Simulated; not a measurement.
Timings for C2H6ClFHfIN: PBE, CCSD(T) and more

C2H6ClFHfIN has 13 atoms, and is taken here with a charge of +1 and with spin multiplicity 2. A run at the CCSD(T)/def2-TZVPP level (356 basis functions) needed 9.1 min, on one NVIDIA H100 GPU and 2 threads of an AMD EPYC 7R13 (Zen 3). Every run below took under ten minutes.

Neighbour distances include: Hf–I 2.73 Å, Hf–Cl 2.35 Å, Hf–F 1.89 Å, Hf–N 1.98 Å. Single points, computed with an electronic-structure code. Settings: unrestricted; core potential. Each run used one NVIDIA H100 GPU and 2 threads of an AMD EPYC 7R13 (Zen 3).

Method     Basis                       Energy (hartree)  Correlation energy (hartree)  Wall time  Notes
PBE-D4     def2-TZVPP (356 functions)  −1039.99030       –                             7.0 s
r²SCAN-D4  def2-TZVPP (356 functions)  −1040.42335       –                             9.0 s
B3LYP-D4   def2-TZVPP (356 functions)  −1040.57130       –                             8.0 s
PBE0-D4    def2-TZVPP (356 functions)  −1040.02232       –                             6.0 s
ωB97M-V    def2-TZVPP (356 functions)  −1040.20197       –                             17 s
B2PLYP     def2-TZVPP (356 functions)  −1039.84687       –                             15 s       13 frozen orbitals
MP2        def2-QZVPP (641 functions)  −1038.95329       −2.06272                      19 s       13 frozen orbitals
CCSD(T)    def2-TZVPP (356 functions)  −1038.71337       −1.84848                      9.1 min    13 frozen orbitals

No ratio to PBE-D4/def2-TZVPP is drawn for the higher levels, because of different settings or searches for a lower state.

The CCSD(T)/def2-TZVPP run was launched with:
    dft run in.yaml --threads 2 --pin off --events-out ev --progress --plain --max-ram 22528MiB --backend cuda --devices 0, --max-vram 18GiB

Each time is the wall time of a single run on a host shared with other jobs, which makes it rough. Other jobs may have used the GPU too. The program was a development build of December 2026, and later builds may differ in speed. Unless noted, its times include a search for a lower state from other starts. The results hold for the settings shown, and need not be converged.
